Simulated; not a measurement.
# What PBE and r²SCAN cost for ScCo2Sn

The system is a crystal of composition ScCo2Sn. A relaxation of cell and atoms at the r²SCAN level (4 atoms, 14×14×14 k mesh) took 5.3 min, on 1 thread of an Arm Neoverse V2. Every run below took under ten minutes.

Starting cell: 4 atoms, space group Fm-3m, edges of 4.374 Å, angles of 60°, 14.79 Å³ per atom. Relaxations of cell and atoms, computed with an electronic-structure code. Further output: populations. Settings: a 14×14×14 k mesh; spin-polarised.

| Method | Basis | Relaxed volume (Å³/atom) | Gap (eV) | Net moment (μB) | Wall time | Hardware |
| --- | --- | --- | --- | --- | --- | --- |
| PBE | PAW, 420 eV | 14.96 | none | 1.05 | 86 s | 1 thread, Intel Xeon Platinum 8488C (Sapphire Rapids) |
| r²SCAN | PAW, 500 eV | 14.74 | none | 1.17 | 5.3 min | 1 thread, Arm Neoverse V2 |

No ratio is drawn from the two times, since the runs differ in hardware and settings.

The r²SCAN run was launched with `dft run input.yaml --threads 1 --pin off --max-ram 2560MiB --backend cpu --events-out ev --progress --plain --runs-dir out`.

Times are wall-clock times, each measured once on a shared host, where other jobs can slow it. The program was a development build of December 2026, and later builds may differ in speed. With spin, its times can include a search for a lower state. Some runs may not have reached the lowest state. Results belong to these settings; their convergence is not shown here.
